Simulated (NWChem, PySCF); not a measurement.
# BPH5Cl: results and run times by method

BPH5Cl (SMILES [PH3+][BH2-]Cl) has 8 atoms, and is taken here as neutral and with spin multiplicity 1.

Neighbour distances: B–Cl 1.87 Å, B–P 1.92 Å, P–H 1.37 to 1.40 Å, B–H 1.18 Å. Single points with forces, run with NWChem 7.3.0. Each one ran with 1 thread of an Intel Xeon 6975P-C (Granite Rapids).
- PBE (6-31+G*, 72 functions): 31 s; energy −828.97032 hartree, HOMO–LUMO gap 5.49 eV, dipole 4.36 D
- HF (def2-SVPD, 111 functions): 21 s; energy −827.57805 hartree, HOMO–LUMO gap 12.97 eV, dipole 4.78 D
- B3LYP (6-31G*, 63 functions; Cartesian functions): 21 s; energy −829.41747 hartree, HOMO–LUMO gap 7.68 eV, dipole 4.51 D

No ratio to PBE/6-31+G* is drawn for B3LYP/6-31G*, since the runs differ in settings.

The geometry is the same as above. Single point, computed with PySCF 2.14.0. Settings: def2-SVPD (111 functions), CCSD(T) (11 frozen orbitals). Result: energy −828.03657 hartree, correlation energy −0.45853 hartree.

The CCSD(T)/def2-SVPD run was launched with `OMP_NUM_THREADS=1 python calc.py`.

Each time is the wall time of a single run on a shared host, where other jobs can slow it. The results hold for the settings shown, and need not be converged.
